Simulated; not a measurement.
The cost of calculations on HfF7

HfF7 (SMILES [F][Hf-3]([F])([F])([F])([F])([F])[F]) has 8 atoms, and is taken here with a charge of −3 and with spin multiplicity 1. A run at the CCSDT/ANO-RCC-MB level (78 basis functions) needed 2.3 min, on 1 thread of an Arm Neoverse V1.

Neighbour distances: Hf–F 2.09 to 2.15 Å. Single points, computed with an electronic-structure code. Hardware for each run: 1 thread of an Arm Neoverse V1.

Method   Basis                      Energy (hartree)  Correlation energy (hartree)  HOMO–LUMO gap (eV)  Wall time  Notes
HF       def2-SVP (130 functions)   −743.11775        –                             15.62               15 s       core potential; also forces
PBE0     def2-SVP (130 functions)   −745.87025        –                             7.82                32 s       core potential; also forces
CCSD(T)  ANO-RCC-MB (78 functions)  −15771.74440      −0.14425                      –                   75 s       41 frozen orbitals; low accuracy setting; also forces
CCSDT    ANO-RCC-MB (78 functions)  −15771.79431      −0.19412                      –                   2.3 min    30 frozen orbitals; scalar-relativistic

With matching settings and hardware, PBE0/def2-SVP took about 2.1 times as long as HF/def2-SVP. No ratio to HF/def2-SVP is drawn for CCSD(T)/ANO-RCC-MB or CCSDT/ANO-RCC-MB, since the runs differ in settings. The highest filled level lies above zero in at least one run, where the extra charge is then held only by the finite basis.

The CCSDT/ANO-RCC-MB run was launched with:
    dft run input.yaml --threads 1 --pin off --max-ram 3480MiB --events-out events.jsonl --progress --plain --runs-dir runs

Times are wall-clock times, each measured once on a shared host, where other jobs can slow it. The times of the program are those of a development build of December 2026. Unless noted, its times include a search for a lower state from other starts. Results belong to these settings; their convergence is not shown here.
